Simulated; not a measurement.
# Timings for AlBSiH2: PBE, CCSD(T) and more

AlBSiH2 has 5 atoms, and is taken here as neutral and with spin multiplicity 1. A run at the CCSD(T)/def2-TZVPP level (143 basis functions) took 9.5 s, on 2 threads of an Arm Neoverse V1. Every run below took under ten seconds.

Neighbour distances include: Al–Si 2.62 Å, B–Si 1.83 Å, Al–B 2.21 Å, Si–H 1.75 Å. Single points, run with an electronic-structure code. Settings: def2-TZVPP (143 functions). Each run used 2 threads of an Arm Neoverse V1.

| Method | Energy (hartree) | Correlation energy (hartree) | HOMO–LUMO gap (eV) | Wall time | Notes |
| --- | --- | --- | --- | --- | --- |
| PBE-D4 | −557.58247 | – | – | 1.4 s |  |
| r²SCAN-D4 | −557.82260 | – | – | 2.7 s |  |
| B3LYP-D4 | −557.95294 | – | – | 2.6 s |  |
| PBE0-D4 | −557.63018 | – | 3.36 | 2.2 s |  |
| ωB97M-V | −557.85208 | – | – | 7.0 s |  |
| CCSD(T) | −556.94363 | −0.33803 | – | 9.5 s | 11 frozen orbitals |

With matching settings and hardware, r²SCAN-D4 took about 2.0 times as long as PBE-D4, ωB97M-V about 5.2 times and CCSD(T) about 7.0 times.

The CCSD(T) run was launched with `dft run in.yaml --threads 2 --pin off --events-out ev --progress --plain --max-ram 4352MiB`.

Each time is the wall time of a single run on a shared host, where other jobs can slow it. The times of the program are those of a development build of December 2026. Unless noted, its times include a search for a lower state from other starts. The results hold for the settings shown, and need not be converged.
